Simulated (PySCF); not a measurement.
# What PBE and B3LYP cost for C3H4K

C3H4K has 8 atoms, and is taken here with a charge of +1 and with spin multiplicity 1. A run at the B3LYP-D3(BJ)/def2-TZVP level (150 basis functions) took 3.6 s in PySCF, on 1 thread of an Arm Neoverse V1. Every run below took under a minute.

Neighbour distances: K–C 3.09 to 3.30 Å, C–C 1.31 to 1.32 Å, C–H 1.09 to 1.10 Å. Single points, run with PySCF 2.14.0 (with in-house routines). Settings: def2-TZVP (150 functions); density fitting. Hardware for each run: 1 thread of an Arm Neoverse V1.

| Method | Energy (hartree) | HOMO–LUMO gap (eV) | Wall time |
| --- | --- | --- | --- |
| BLYP-D3(BJ) | −716.42050 | 4.60 | 7.9 s |
| PBE-D3(BJ) | −716.08714 | 4.85 | 7.5 s |
| TPSS-D3(BJ) | −716.51227 | 5.05 | 11 s |
| HF | −714.92416 | 10.82 | 1.1 s |
| B3LYP-D3(BJ) | −716.49080 | 6.08 | 3.6 s |
| HSE06 | −716.17287 | 5.95 | 9.2 s |
| PBE0-D3(BJ) | −716.14669 | 6.66 | 3.5 s |

At the same numerical settings on the same kind of machine, PBE0-D3(BJ) took about 0.46 times as long as PBE-D3(BJ). A ratio under one can come from fewer iterations or a quieter host. No ratio to PBE-D3(BJ) is drawn for TPSS-D3(BJ), since the runs differ in settings.

Times are wall-clock times, each measured once on a host shared with other jobs, which makes it rough. Results belong to these settings; their convergence is not shown here.
